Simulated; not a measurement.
How long does r²SCAN take for C3H4BClN2?

C3H4BClN2 (SMILES Bc1nc[nH]c1Cl) has 11 atoms, and is taken here as neutral and with spin multiplicity 1. A run at the r²SCAN-D4/def2-SVP level (122 basis functions) took 6.3 s, on 2 threads of an AMD EPYC (Zen 3). Every run below took under ten seconds.

Neighbour distances include: C–Cl 1.70 Å, C–N 1.29 to 1.38 Å, C–C 1.39 Å, B–C 1.53 Å. Single points, computed with an electronic-structure code. Hardware for each run: 2 threads of an AMD EPYC (Zen 3).

Method     Basis                     Energy (hartree)  HOMO–LUMO gap (eV)  Wall time  Notes
r²SCAN-D4  def2-SVP (122 functions)  −710.75383        4.02                6.3 s      no search from other starts
HF         STO-3G (43 functions)     −700.93880        –                   1.1 s

No ratio is drawn from the two times, since the runs differ in settings.

The r²SCAN-D4/def2-SVP run was launched with:
    dft run input.yaml --threads 2 --pin off --max-ram 5220MiB --events-out events.jsonl --progress --plain --runs-dir runs

Each time is the wall time of a single run on a host shared with other jobs, which makes it rough. The times of the program are those of a development build of December 2026. Unless noted, its times include a search for a lower state from other starts. Results belong to these settings; their convergence is not shown here.
